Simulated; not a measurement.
# What PBE and HSE06 cost for Ge40H24

The system is a slab of composition Ge40H24. A run at the HSE06-D3(BJ) level (64 atoms, 1×1×1 k mesh) took 9.6 s, on one NVIDIA H100 GPU and 4 threads of an AMD EPYC 7R13 (Zen 3).

Cell: 64 atoms, edges of 11.316, 11.316 and 24.327 Å, angles of 90°. Single points, run with an electronic-structure code. Settings: a 1×1×1 k mesh; no spin polarisation. Each run used one NVIDIA H100 GPU and 4 threads of an AMD EPYC 7R13 (Zen 3).

| Method | Basis | Gap (eV) | Largest force (eV/Å) | Wall time | Notes |
| --- | --- | --- | --- | --- | --- |
| PBE | PAW, 420 eV | 1.28 | 0.234 | 1.9 s | also forces |
| PBEsol | PAW, 420 eV | 1.21 | 0.212 | 2.4 s | also forces |
| r²SCAN | PAW, 500 eV | 1.58 | 0.351 | 3.6 s | also forces |
| HSE06-D3(BJ) | PAW, 420 eV | 2.03 | – | 9.6 s |  |

No ratio to PBE is drawn for r²SCAN or HSE06-D3(BJ), since the runs differ in settings. From PBE to HSE06-D3(BJ) the gap goes from 1.28 to 2.03 eV.

Times are wall-clock times, each measured once on a shared host, where other jobs can slow it. Other jobs may have used the GPU too. The program was a development build of December 2026, and later builds may differ in speed. Gaps lie between the cell's highest filled and lowest empty level on the k mesh. Results belong to these settings; their convergence is not shown here.
